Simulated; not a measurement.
# AlSi2H2F at 3 levels of theory: results, times and hardware

AlSi2H2F (SMILES [F][Al]1[SiH]=[SiH]1) has 6 atoms, and is taken here as neutral and with spin multiplicity 1. A run at the CCSD(T)/def2-TZVP level (154 basis functions) needed 65 s, on 1 thread of an AMD EPYC (Zen 3).

Neighbour distances: Si–Si 2.20 Å, Al–Si 2.33 Å, Al–F 1.66 Å, Si–H 1.50 Å. Single points, computed with an electronic-structure code. Each one ran with 1 thread of an AMD EPYC (Zen 3).
- PBE0 (def2-TZVPD, 187 functions; also forces): 24 s; energy −922.09614 hartree, HOMO–LUMO gap 4.53 eV, dipole 1.64 D
- CCSD(T) (def2-TZVP, 154 functions; 16 frozen orbitals): 65 s; energy −921.05512 hartree, correlation energy −0.59821 hartree

No ratio is drawn from the two times, since the runs differ in settings.

Another geometry was used too. Neighbour distances: Si–Si 2.38 Å, Al–Si 2.42 Å, Al–F 1.68 Å, Si–H 1.56 Å. Single point, run with an electronic-structure code. Settings: def2-SVP (78 functions); no search from other starts. r²SCAN-D4 took 5.4 s on 1 thread of an AMD EPYC (Zen 3). Result: energy −921.96853 hartree.

The CCSD(T)/def2-TZVP run was launched with `dft run input.yaml --threads 1 --pin off --max-ram 2610MiB --events-out events.jsonl --progress --plain --runs-dir runs`.

Each time is the wall time of a single run on a host shared with other jobs, which makes it rough. The times of the program are those of a development build of December 2026. Unless noted, its times include a search for a lower state from other starts. The results hold for the settings shown, and need not be converged.
